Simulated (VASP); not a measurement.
# How long does r²SCAN take for HgBSn2N3?

The system is a crystal of composition HgBSn2N3. A run at the r²SCAN level (7 atoms, 6×6×4 k mesh) took 14 min in VASP, with 1 MPI rank on an AMD EPYC (Zen 5).

Cell: 7 atoms, space group P-62m, edges of 5.708, 5.708 and 7.881 Å, angles of 90°, 90° and 120°, 31.77 Å³ per atom. Single points with forces and stress, run with VASP 6.6.1. Settings: a 6×6×4 k mesh; no spin polarisation.
- PBE (plane waves to 600 eV with PAW (B, Hg, N, Sn_d)): 3.8 min with 1 MPI rank on an Intel Xeon; no gap, pressure 0.0 GPa, largest force 0.010 eV/Å
- r²SCAN (plane waves to 660 eV with PAW (B, Hg, N, Sn_d)): 14 min with 1 MPI rank on an AMD EPYC (Zen 5); no gap, pressure −1.3 GPa, largest force 0.154 eV/Å

No cost ratio is given, since the runs differ in hardware and settings. The time of r²SCAN includes a first step with PBE, which took 3.6 min.

Each step of the r²SCAN run was launched with `mpirun -np 1 vasp_std > vasp.out`.

Times are wall-clock times, each measured once on a shared host, where other jobs can slow it. The results hold for the settings shown, and need not be converged.
